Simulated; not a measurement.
# Timings for C3H8FNSi2: r²SCAN, CCSD(T) and more

C3H8FNSi2 (SMILES CC#C[SiH2]N[SiH2]F) has 15 atoms, and is taken here as neutral and with spin multiplicity 1. A run at the CCSD(T)/def2-SVP level (146 basis functions) finished in 25 s, on 4 threads of an Arm Neoverse V2. Every run below took under a minute.

Neighbour distances include: Si–F 1.63 Å, Si–N 1.72 to 1.75 Å, Si–C 1.83 Å, C–C 1.22 to 1.46 Å. Single points, computed with an electronic-structure code. Each run used 4 threads of an Arm Neoverse V2.

| Method | Basis | Energy (hartree) | Correlation energy (hartree) | Wall time | Notes |
| --- | --- | --- | --- | --- | --- |
| MP2 | def2-TZVPP (351 functions) | −851.41806 | −1.17356 | 7.8 s | 15 frozen orbitals |
| CCSD(T) | def2-SVP (146 functions) | −850.73051 | −1.02641 | 25 s | 15 frozen orbitals |

No cost ratio is given, since the runs differ in settings.

Another geometry was used too. Neighbour distances include: Si–F 1.61 Å, Si–N 1.72 to 1.74 Å, Si–C 1.85 Å, C–C 1.21 to 1.45 Å. Single point, run with an electronic-structure code. Settings: def2-SVP (146 functions); no search from other starts. r²SCAN-D4 took 1.8 s on 4 threads of an Arm Neoverse V2. Result: energy −852.17726 hartree.

The CCSD(T)/def2-SVP run was launched with `dft run input.yaml --threads 4 --pin off --max-ram 7830MiB --events-out events.jsonl --progress --plain --runs-dir runs`.

Each time is the wall time of a single run on a host shared with other jobs, which makes it rough. The times of the program are those of a development build of December 2026. Unless noted, its times include a search for a lower state from other starts. Results belong to these settings; their convergence is not shown here.
